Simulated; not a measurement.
# What r²SCAN and HSE06 cost for Mo24S47

The system is a supercell of composition Mo24S47. A run at the HSE06 level (71 atoms, 1×1×1 shifted k mesh) took 30 s, on one NVIDIA H100 GPU and 4 threads of an AMD EPYC 7R13 (Zen 3).

Cell: 71 atoms, edges of 10.816, 10.816 and 12.080 Å, angles of 90°, 90° and 120°, 17.24 Å³ per atom. Single points with forces, computed with an electronic-structure code. Settings: a 1×1×1 shifted k mesh; no spin polarisation. Each run used one NVIDIA H100 GPU and 4 threads of an AMD EPYC 7R13 (Zen 3).
- r²SCAN (plane waves to 500 eV with PAW): 6.7 s; gap 1.21 eV, largest force 0.208 eV/Å
- HSE06 (plane waves to 420 eV with PAW): 30 s; gap 1.70 eV, largest force 0.573 eV/Å

No cost ratio is given, since the runs differ in settings.

Times are wall-clock times, each measured once on a host shared with other jobs, which makes it rough. Other jobs may have used the GPU too. The times of the program are those of a development build of December 2026. Gaps lie between the cell's highest filled and lowest empty level on the k mesh. Results belong to these settings; their convergence is not shown here.
